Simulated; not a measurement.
# How long does CCSD(T) take for C2H2ClIn?

C2H2ClIn (SMILES C#[C][InH][Cl]) has 6 atoms, and is taken here as neutral and with spin multiplicity 1. A run at the CCSD(T)/def2-QZVPP level (326 basis functions) finished in 8.5 s, on one NVIDIA H100 GPU and 2 threads of an AMD EPYC 7R13 (Zen 3). Every run below took under ten seconds.

Neighbour distances include: In–Cl 2.33 Å, In–C 2.07 Å, C–C 1.21 Å, In–H 1.70 Å. Single points, computed with an electronic-structure code. Settings: core potential.

| Method | Basis | Energy (hartree) | Correlation energy (hartree) | HOMO–LUMO gap (eV) | Dipole (D) | Wall time | Hardware | Notes |
| --- | --- | --- | --- | --- | --- | --- | --- | --- |
| BLYP-D4 | def2-TZVPP (182 functions) | −727.69919 | – | 4.24 | – | 3.4 s | 2 threads, AMD EPYC 7R13 (Zen 3) |  |
| revPBE-D4 | def2-TZVPP (182 functions) | −727.71917 | – | 4.41 | – | 2.6 s | 2 threads, AMD EPYC 7R13 (Zen 3) |  |
| B97M-V | def2-TZVPP (182 functions) | −727.65135 | – | 4.61 | – | 8.5 s | 2 threads, AMD EPYC 7R13 (Zen 3) |  |
| r²SCAN-D4 | def2-TZVPP (182 functions) | −727.75680 | – | 4.83 | 2.65 | 4.8 s | 2 threads, AMD EPYC 7R13 (Zen 3) | also forces |
| BHLYP-D4 | def2-TZVPP (182 functions) | −727.64482 | – | 8.02 | – | 3.6 s | 2 threads, AMD EPYC 7R13 (Zen 3) |  |
| HSE06-D4 | def2-TZVPP (182 functions) | −727.50272 | – | 5.53 | – | 3.5 s | 2 threads, AMD EPYC 7R13 (Zen 3) |  |
| PBE0-D4 | def2-TZVPP (182 functions) | −727.51642 | – | 6.30 | – | 2.9 s | 2 threads, AMD EPYC 7R13 (Zen 3) |  |
| PBE-QIDH | def2-TZVPP (182 functions) | −727.21340 | – | – | – | 6.0 s | 2 threads, AMD EPYC 7R13 (Zen 3) | 11 frozen orbitals |
| RPA@PBE | def2-TZVPP (182 functions) | −726.77099 | −1.18422 | – | – | 6.0 s | 2 threads, AMD EPYC 7R13 (Zen 3) | 11 frozen orbitals |
| CCSD(T) | def2-TZVPP (182 functions) | −726.46056 | −0.82180 | – | – | 3.9 s | 1 × NVIDIA H100 + 2 threads, AMD EPYC 7R13 (Zen 3) | 11 frozen orbitals |
| CCSD(T) | def2-QZVPP (326 functions) | −726.68288 | −1.02698 | – | – | 8.5 s | 1 × NVIDIA H100 + 2 threads, AMD EPYC 7R13 (Zen 3) | 11 frozen orbitals |

No ratio to BLYP-D4/def2-TZVPP is drawn for the higher levels, because of different hardware or settings or possibly different loads on the hosts.

The CCSD(T)/def2-QZVPP run was launched with `dft run in.yaml --threads 2 --pin off --events-out ev --progress --plain --max-ram 20480MiB --backend cuda --devices 0, --max-vram 18GiB`.

Each time is the wall time of a single run on a host shared with other jobs, which makes it rough. Other jobs may have used the GPU too. The program was a development build of December 2026, and later builds may differ in speed. Unless noted, its times include a search for a lower state from other starts. The results hold for the settings shown, and need not be converged.
